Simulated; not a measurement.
# C6H4O3 at 2 levels of theory: results, times and hardware

C6H4O3 (SMILES O=Cc1cc(=O)cco1) has 13 atoms, and is taken here as neutral and with spin multiplicity 1. A run at the r²SCAN-D4/def2-SVP level (146 basis functions) took 2.1 s, on 4 threads of an Arm Neoverse V1. Every run below took under ten seconds.

Neighbour distances: C–O 1.20 to 1.35 Å, C–C 1.34 to 1.48 Å, C–H 1.08 to 1.11 Å. Single points, run with an electronic-structure code. Each one ran with 4 threads of an Arm Neoverse V1.

| Method | Basis | Energy (hartree) | Wall time | Notes |
| --- | --- | --- | --- | --- |
| r²SCAN-D4 | def2-SVP (146 functions) | −456.09525 | 2.1 s | no search from other starts |
| HF | STO-3G (49 functions) | −448.19261 | 0.22 s |  |

No ratio is drawn from the two times, since the runs differ in settings.

The r²SCAN-D4/def2-SVP run was launched with `dft run input.yaml --threads 4 --pin off --max-ram 7830MiB --events-out events.jsonl --progress --plain --runs-dir runs`.

Times are wall-clock times, each measured once on a shared host, where other jobs can slow it. The times of the program are those of a development build of December 2026. Unless noted, its times include a search for a lower state from other starts. Results belong to these settings; their convergence is not shown here.
